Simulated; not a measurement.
What PBEsol and r²SCAN cost for Hg4CdSe5

The system is a crystal of composition Hg4CdSe5. A relaxation of cell and atoms at the r²SCAN+rVV10 level (10 atoms, 6×6×6 k mesh) needed 7.0 min, on 4 threads of an AMD EPYC (Zen 3). Every run below took under ten minutes.

Starting cell: 10 atoms, space group R3m, edges of 17.824 Å, angles of 14°, 28.70 Å³ per atom. Relaxation of cell and atoms, computed with an electronic-structure code. Settings: plane waves to 500 eV with PAW; a 6×6×6 k mesh; no spin polarisation. r²SCAN+rVV10 took 7.0 min on 4 threads of an AMD EPYC (Zen 3). Result: relaxed volume 28.89 Å³/atom, no gap.

Starting cell: 10 atoms, space group R3m, edges of 18.215 Å, angles of 14°, 30.72 Å³ per atom. Relaxation of cell and atoms, run with an electronic-structure code. Settings: plane waves to 420 eV with PAW; a 6×6×6 k mesh; no spin polarisation. PBEsol took 4.5 min on 4 threads of an AMD EPYC (Zen 3). Result: relaxed volume 28.70 Å³/atom, no gap.

The r²SCAN+rVV10 run was launched with:
    dft run input.yaml --threads 4 --pin off --max-ram 4608MiB --backend cpu --events-out ev --progress --plain --runs-dir out

Each time is the wall time of a single run on a shared host, where other jobs can slow it. The times of the program are those of a development build of December 2026. Results belong to these settings; their convergence is not shown here.
